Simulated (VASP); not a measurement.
# The cost of calculations on AgPb2

The system is a periodic cell of composition AgPb2. A run at the r²SCAN level (6 atoms, 4×4×4 k mesh) took 13 min in VASP, with 1 MPI rank on an Intel Xeon.

Cell: 6 atoms, space group P1, edges of 5.896, 5.900 and 5.900 Å, angles of 104.5°, 120° and 60°, 25.66 Å³ per atom. Single points with forces and stress, run with VASP 6.6.1. Settings: a 4×4×4 k mesh; no spin polarisation. Each run used 1 MPI rank on an Intel Xeon.

| Method | Basis | Gap (eV) | Pressure (GPa) | Largest force (eV/Å) | Wall time |
| --- | --- | --- | --- | --- | --- |
| PBEsol | PAW (Ag, Pb_d), 500 eV | none | −0.8 | 0.553 | 4.2 min |
| r²SCAN | PAW (Ag, Pb_d), 550 eV | none | 1.1 | 0.620 | 13 min |

No cost ratio is given, since the runs differ in settings. The forces show that the atoms are well away from equilibrium. The time of r²SCAN includes a first step with PBE, which took 4.1 min.

Each step of the r²SCAN run was launched with `mpirun -np 1 vasp_std > vasp.out`.

Each time is the wall time of a single run on a shared host, where other jobs can slow it. Results belong to these settings; their convergence is not shown here.
